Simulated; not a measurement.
# C2H7BN2 at 9 levels of theory: results, times and hardware

C2H7BN2 (SMILES NB1CNC1) has 12 atoms, and is taken here as neutral and with spin multiplicity 1. A run at the CCSD(T)/def2-TZVPP level (253 basis functions) needed 2.0 min, on 4 threads of an Arm Neoverse V1. Every run below took under five minutes.

Neighbour distances include: C–N 1.48 Å, B–N 1.38 Å, B–C 1.59 Å, N–H 1.01 Å. Single points, computed with an electronic-structure code.

| Method | Basis | Energy (hartree) | Correlation energy (hartree) | HOMO–LUMO gap (eV) | Dipole (D) | Wall time | Hardware | Notes |
| --- | --- | --- | --- | --- | --- | --- | --- | --- |
| PBE-D4 | def2-TZVPP (253 functions) | −214.59551 | – | 4.40 | 2.34 | 2.1 s | 4 threads, Arm Neoverse V1 | also forces |
| r²SCAN-D4 | def2-TZVPP (253 functions) | −214.74233 | – | 5.07 | 2.36 | 4.1 s | 4 threads, Arm Neoverse V1 | also forces |
| HF | cc-pVDZ (105 functions) | −213.41314 | – | 14.34 | – | 3.6 s | 1 thread, Intel Xeon Platinum 8488C (Sapphire Rapids) |  |
| PBE0-D4 | def2-TZVPP (253 functions) | −214.61972 | – | 6.84 | – | 2.3 s | 4 threads, Arm Neoverse V1 |  |
| ωB97M-V | def2-TZVPP (253 functions) | −214.77624 | – | 10.57 | 2.42 | 9.0 s | 4 threads, Arm Neoverse V1 | also forces |
| ωB97X-V | def2-TZVPP (253 functions) | −214.80943 | – | 11.17 | – | 6.5 s | 4 threads, Arm Neoverse V1 |  |
| B2PLYP | def2-TZVPP (253 functions) | −214.68199 | – | – | – | 4.6 s | 4 threads, Arm Neoverse V1 | 5 frozen orbitals |
| MP2 | def2-QZVPP (495 functions) | −214.40562 | −0.91298 | – | – | 20 s | 4 threads, Arm Neoverse V1 | 5 frozen orbitals |
| CCSD(T) | def2-TZVPP (253 functions) | −214.41239 | −0.92984 | – | – | 2.0 min | 4 threads, Arm Neoverse V1 | 5 frozen orbitals |

On like hardware and at like settings, r²SCAN-D4/def2-TZVPP took about 2.0 times as long as PBE-D4/def2-TZVPP, and ωB97M-V/def2-TZVPP about 4.3 times. No ratio to PBE-D4/def2-TZVPP is drawn for the other higher levels, since the runs differ in settings.

The CCSD(T)/def2-TZVPP run was launched with `dft run in.yaml --threads 4 --pin off --events-out ev --progress --plain --max-ram 10444MiB`.

Each time is the wall time of a single run on a host shared with other jobs, which makes it rough. The program was a development build of December 2026, and later builds may differ in speed. Unless noted, its times include a search for a lower state from other starts. The results hold for the settings shown, and need not be converged.
